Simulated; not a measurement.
B4PbO2 at 7 levels of theory: results, times and hardware

B4PbO2 (SMILES O=B[B-](B=O)=[B][Pb]) has 7 atoms, and is taken here with a charge of −1 and with spin multiplicity 2. A run at the PBE0-D4/def2-SVPD level (158 basis functions) needed 3.0 s, on 8 threads of an AMD EPYC 7R43 (Zen 3).

Neighbour distances: B–Pb 2.21 Å, B–O 1.22 Å, B–B 1.56 to 1.64 Å. Single points, run with an electronic-structure code. Settings: unrestricted; core potential. Hardware for each run: 8 threads of an AMD EPYC 7R43 (Zen 3).

Method     Basis                      Energy (hartree)  Wall time  Notes
LDA        def2-TZVPPD                −440.54300        7.5 s
PBE-D4     def2-TZVPPD                −442.69290        11 s
r²SCAN-D4  def2-TZVPPD                −442.91470        33 s
B3LYP-D4   def2-TZVPPD                −443.05731        14 s
PBE0-D4    def2-SVPD (158 functions)  −442.38680        3.0 s
ωB97M-V    def2-TZVPPD                −442.80717        36 s
B2PLYP     def2-TZVPPD                −442.54479        37 s       10 frozen orbitals

No ratio to PBE-D4/def2-TZVPPD is drawn for the higher levels, because of different settings or searches for a lower state. ⟨S²⟩ of the unrestricted determinant reaches 1.00, against 0.75 for a pure spin state.

The PBE0-D4/def2-SVPD run was launched with:
    dft run input.yaml --threads 8 --pin off --max-ram 22528MiB --backend cpu --events-out ev --progress --plain --runs-dir out

Each time is the wall time of a single run on a shared host, where other jobs can slow it. The times of the program are those of a development build of December 2026. Unless noted, its times include a search for a lower state from other starts. Results belong to these settings; their convergence is not shown here.
